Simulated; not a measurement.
# LuTe at 2 levels of theory: results, times and hardware

The system is a crystal of composition LuTe. A relaxation of cell and atoms at the r²SCAN level (2 atoms, 18×18×14 k mesh) needed 4.5 min, on 4 threads of an Arm Neoverse V2. Every run below took under five minutes.

Starting cell: 2 atoms, space group P-6m2, edges of 4.005, 4.005 and 3.968 Å, angles of 90°, 90° and 120°, 27.56 Å³ per atom. Relaxations of cell and atoms, run with an electronic-structure code. Settings: an 18×18×14 k mesh.

| Method | Basis | Relaxed volume (Å³/atom) | Gap (eV) | Net moment (μB) | Wall time | Hardware | Notes |
| --- | --- | --- | --- | --- | --- | --- | --- |
| PBE | PAW, 420 eV | 27.94 | none | – | 3.3 min | 1 thread, Arm Neoverse V2 | no spin polarisation |
| r²SCAN | PAW, 500 eV | 27.64 | none | 0.78 | 4.5 min | 4 threads, Arm Neoverse V2 | spin-polarised; also populations |

No cost ratio is given, since the runs differ in hardware and settings.

The r²SCAN run was launched with `dft run input.yaml --threads 4 --pin off --max-ram 8192MiB --backend cpu --events-out ev --progress --plain --runs-dir out`.

Each time is the wall time of a single run on a host shared with other jobs, which makes it rough. The times of the program are those of a development build of December 2026. With spin, its times can include a search for a lower state. Some runs may not have reached the lowest state. Results belong to these settings; their convergence is not shown here.
